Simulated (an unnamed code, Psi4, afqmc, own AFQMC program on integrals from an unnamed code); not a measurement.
# TiO2: results and run times by method

TiO2 has 3 atoms, and is taken here as neutral and with spin multiplicity 1. A run at the CCSDT(Q)/def2-TZVPP level (126 basis functions) took 32 s in the unnamed code, on one NVIDIA H100 GPU and 2 threads of an AMD EPYC 7R13 (Zen 3).

Neighbour distances: Ti–O 1.63 Å. The geometry need not be a minimum. Single points, run with the unnamed code.

| Method | Basis | Energy (hartree) | Correlation energy (hartree) | HOMO–LUMO gap (eV) | Wall time | Hardware | Notes |
| --- | --- | --- | --- | --- | --- | --- | --- |
| PBE | def2-TZVPP (126 functions) | −999.67933 | – | 2.26 | 1.4 s | 1 × NVIDIA H100 + 2 threads, AMD EPYC 7R13 (Zen 3) |  |
| r²SCAN | def2-TZVPP (126 functions) | −999.93524 | – | – | 1.7 s | 1 × NVIDIA H100 + 2 threads, AMD EPYC 7R13 (Zen 3) |  |
| HF | def2-TZVPP (126 functions) | −998.17221 | – | – | 20 s | 1 thread, AMD EPYC 7R13 (Zen 3) | unrestricted |
| B3LYP | def2-TZVPP (126 functions) | −1000.03713 | – | – | 1.7 s | 1 × NVIDIA H100 + 2 threads, AMD EPYC 7R13 (Zen 3) |  |
| PBE0 | def2-TZVPP (126 functions) | −999.65513 | – | 4.45 | 2.0 s | 1 × NVIDIA H100 + 2 threads, AMD EPYC 7R13 (Zen 3) |  |
| ωB97M-V | def2-TZVPP (126 functions) | −999.91595 | – | 7.98 | 2.3 s | 1 × NVIDIA H100 + 2 threads, AMD EPYC 7R13 (Zen 3) |  |
| B2PLYP | def2-TZVPP (126 functions) | −999.70080 | – | – | 1.9 s | 1 × NVIDIA H100 + 2 threads, AMD EPYC 7R13 (Zen 3) | 11 frozen orbitals |
| RPA@PBE | def2-TZVPP (126 functions) | −999.08439 | −0.99167 | – | 1.8 s | 1 × NVIDIA H100 + 2 threads, AMD EPYC 7R13 (Zen 3) | 11 frozen orbitals |
| SC-NEVPT2(8,8) | def2-SVP (59 functions) | −998.39493 | – | – | 14 s | 1 thread, Arm Neoverse V1 | frozen core |
| CCSD(T) | def2-TZVPP (126 functions) | −998.85735 | −0.68512 | – | 2.8 s | 1 × NVIDIA H100 + 2 threads, AMD EPYC 7R13 (Zen 3) | 11 frozen orbitals |
| CCSDT(Q) | def2-TZVPP (126 functions) | −998.85910 | −0.68688 | – | 32 s | 1 × NVIDIA H100 + 2 threads, AMD EPYC 7R13 (Zen 3) | 11 frozen orbitals |

No ratio to PBE/def2-TZVPP is drawn for the higher levels, because of different hardware or settings or a GPU on a shared host. CCSDT(Q)/def2-TZVPP lies 1.75 millihartree below CCSD(T)/def2-TZVPP.

Another geometry was used too. Neighbour distances: Ti–O 1.62 Å. Single point, computed with afqmc (an in-house AFQMC program). Settings: def2-TZVP (107 functions); 16 correlated electrons; integrals made beforehand. AFQMC/CISD (phaseless, with the CISD trial state; statistical error 0.42 millihartree) result: energy −998.84160 hartree.

Neighbour distances: Ti–O 1.63 Å. Single points, run with Psi4 1.11. Settings: aug-cc-pVDZ (105 functions).

| Method | Energy (hartree) | Correlation energy (hartree) | HOMO–LUMO gap (eV) | Dipole (D) | Notes |
| --- | --- | --- | --- | --- | --- |
| PBE | −999.65485 | – | 2.29 | 6.31 |  |
| TPSS | −1000.07622 | – | 2.53 | 6.43 |  |
| HF | −998.14512 | – | 9.96 | 7.92 |  |
| ωB97M-V | −999.89288 | – | 7.98 | 6.87 |  |
| B2PLYP | −999.71866 | – | – | – | 7 frozen orbitals; density fitting for correlation |
| MP2 | −998.96677 | −0.82164 | – | – | 7 frozen orbitals |
| MP3 | −998.85909 | −0.71396 | – | – | 7 frozen orbitals |
| CCSD(T) | −998.96339 | −0.81827 | – | – | 7 frozen orbitals |

No ratio to PBE is drawn for the higher levels, since the runs differ in hardware and settings. MP2 gives 100 % of the correlation energy of CCSD(T).

Neighbour distances at the start: Ti–O 1.63 Å. Geometry optimisations, computed with the unnamed code. Settings: def2-TZVPP (126 functions). Each run used 2 threads of an Arm Neoverse V1.

| Method | Energy (hartree) | Dipole (D) | Wall time | Notes |
| --- | --- | --- | --- | --- |
| PBE-D4 | −999.68213 | 6.42 | 11 s |  |
| r²SCAN-D4 | −999.93596 | 6.68 | 21 s |  |
| B3LYP-D4 | −1000.04044 | 6.70 | 14 s |  |
| B2PLYP | −999.79096 | – | 60 s | 7 frozen orbitals |

No ratio to PBE-D4 is drawn for r²SCAN-D4, B3LYP-D4 or B2PLYP, because of possibly different numbers of steps.

The CCSDT(Q)/def2-TZVPP run was launched with `dft run in.yaml --threads 2 --pin off --events-out ev --progress --plain --max-ram 15360MiB --backend cuda --devices 0, --max-vram 18GiB`.

Each time is the wall time of a single run on a shared host, where other jobs can slow it. Other jobs may have used the GPU too. The times of the unnamed code are those of a development build of December 2026. Unless noted, its times include a search for a lower state from other starts. The results hold for the settings shown, and need not be converged.
